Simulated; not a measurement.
# ZrSb at 3 levels of theory: results, times and hardware

The system is a crystal of composition ZrSb. A run at the HSE06 level (2 atoms, 6×6×6 k mesh) finished in 35 s, on 2 threads of an Arm Neoverse V1. Every run below took under a minute.

Cell: 2 atoms, space group Pm-3m, edges of 3.568 Å, angles of 90°, 22.71 Å³ per atom. Single points with forces and stress, run with an electronic-structure code. Settings: no spin polarisation. Each run used 2 threads of an Arm Neoverse V1.
- PBE (plane waves to 420 eV with PAW; 10×10×10 mesh): 1.3 s; no gap, pressure 0.0 GPa
- r²SCAN (plane waves to 500 eV with PAW; 10×10×10 mesh; also populations and fields on a grid): 4.8 s; no gap, pressure −0.5 GPa
- HSE06 (plane waves to 420 eV with PAW; 6×6×6 mesh; also populations and fields on a grid): 35 s; no gap, pressure −1.8 GPa

No ratio to PBE is drawn for r²SCAN or HSE06, since the runs differ in settings.

The HSE06 run was launched with `dft run input.yaml --threads 2 --pin off --max-ram 2662MiB --backend cpu --events-out ev --progress --plain --runs-dir out`.

Each time is the wall time of a single run on a host shared with other jobs, which makes it rough. The program was a development build of December 2026, and later builds may differ in speed. The results hold for the settings shown, and need not be converged.
